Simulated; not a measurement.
# NiHg5Te4Cl4 at 3 levels of theory: results, times and hardware

NiHg5Te4Cl4 has 14 atoms, and is taken here with a charge of +1 and with spin multiplicity 4, which need not be its ground state. A run at the PBE0-D4/def2-TZVP level (608 basis functions) took 19 s, on one NVIDIA H100 GPU and 2 threads of an AMD EPYC 7R13 (Zen 3). Every run below took under a minute.

Neighbour distances: Hg–Te 2.72 to 3.06 Å, Hg–Cl 2.39 to 2.92 Å, Ni–Te 2.54 to 2.57 Å, Ni–Cl 2.19 Å. Single points, computed with an electronic-structure code. Settings: def2-TZVP (608 functions); unrestricted; no search from other starts; density fitting; core potential. Hardware for each run: one NVIDIA H100 GPU and 2 threads of an AMD EPYC 7R13 (Zen 3).

| Method | Energy (hartree) | Wall time | Notes |
| --- | --- | --- | --- |
| PBE-D4 | −5188.17693 | 9.0 s | started from an earlier run |
| r²SCAN-D4 | −5189.59661 | 15 s | started from an earlier run |
| PBE0-D4 | −5188.15514 | 19 s |  |

No ratio to PBE-D4 is drawn for r²SCAN-D4 or PBE0-D4, because of different settings or a start from an earlier run.

The PBE0-D4 run was launched with `dft run in.yaml --threads 2 --pin off --events-out ev --progress --plain --max-ram 31744MiB --backend cuda --devices 0, --max-vram 18GiB`.

Each time is the wall time of a single run on a shared host, where other jobs can slow it. Other jobs may have used the GPU too. The times of the program are those of a development build of December 2026. Results belong to these settings; their convergence is not shown here.
